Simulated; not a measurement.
# CH3AlGa at 2 levels of theory: results, times and hardware

CH3AlGa (SMILES [AlH2][CH-][Ga]) has 6 atoms, and is taken here with a charge of −1 and with spin multiplicity 3, which need not be its ground state. A run at the PBE0/def2-TZVPD level (161 basis functions) took 35 s, on 2 threads of an AMD EPYC (Zen 3). Every run below took under a minute.

Neighbour distances: Ga–C 1.94 Å, Al–C 1.88 Å, Al–H 1.63 Å, C–H 1.11 Å. Single point, run with an electronic-structure code. Settings: def2-TZVPD (161 functions); unrestricted. PBE0 took 35 s on 2 threads of an AMD EPYC (Zen 3). Result: energy −2206.71495 hartree.

Another geometry was used too. Neighbour distances: Ga–C 1.94 Å, Al–C 1.90 Å, Al–H 1.63 Å, C–H 1.14 Å. Single point, computed with an electronic-structure code. Settings: def2-SVPD (106 functions); unrestricted; no search from other starts. r²SCAN-D4 took 9.9 s on 2 threads of an AMD EPYC (Zen 3). Result: energy −2206.68690 hartree.

The PBE0/def2-TZVPD run was launched with `dft run input.yaml --threads 2 --pin off --max-ram 4350MiB --events-out events.jsonl --progress --plain --runs-dir runs`.

Times are wall-clock times, each measured once on a shared host, where other jobs can slow it. The program was a development build of December 2026, and later builds may differ in speed. Unless noted, its times include a search for a lower state from other starts. Results belong to these settings; their convergence is not shown here.
